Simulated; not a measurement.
# What PBE and PBE0 cost for C8H7F13O3Si

C8H7F13O3Si (SMILES O[Si](O)(O)CCC(F)(F)C(F)(F)C(F)(F)C(F)(F)C(F)(F)C(F)(F)F) has 32 atoms, and is taken here as neutral and with spin multiplicity 3, which need not be its ground state. A run at the PBE0-D4/def2-TZVP level (823 basis functions) needed 28 s, on one NVIDIA H100 GPU and 2 threads of an AMD EPYC 7R13 (Zen 3).

Neighbour distances include: Si–O 1.67 to 1.68 Å, Si–C 1.89 Å, C–F 1.34 to 1.38 Å, C–C 1.52 to 1.57 Å. Single points, computed with an electronic-structure code. Settings: no search from other starts; density fitting. Hardware for each run: one NVIDIA H100 GPU and 2 threads of an AMD EPYC 7R13 (Zen 3).

| Method | Basis | Energy (hartree) | Dipole (D) | Wall time | Notes |
| --- | --- | --- | --- | --- | --- |
| PBE-D4 | def2-TZVP (823 functions) | −2120.98148 | – | 13 s | unrestricted; started from an earlier run |
| SVWN5 | def2-SVPD (608 functions) | −2107.15709 | 3.37 | 14 s | restricted open-shell; also forces |
| PBE0-D4 | def2-TZVP (823 functions) | −2120.96702 | – | 28 s | unrestricted |

No ratio to PBE-D4/def2-TZVP is drawn for PBE0-D4/def2-TZVP, since the runs differ in settings.

The PBE0-D4/def2-TZVP run was launched with `dft run in.yaml --threads 2 --pin off --events-out ev --progress --plain --max-ram 32768MiB --backend cuda --devices 0, --max-vram 18GiB`.

Times are wall-clock times, each measured once on a shared host, where other jobs can slow it. Other jobs may have used the GPU too. The program was a development build of December 2026, and later builds may differ in speed. Results belong to these settings; their convergence is not shown here.
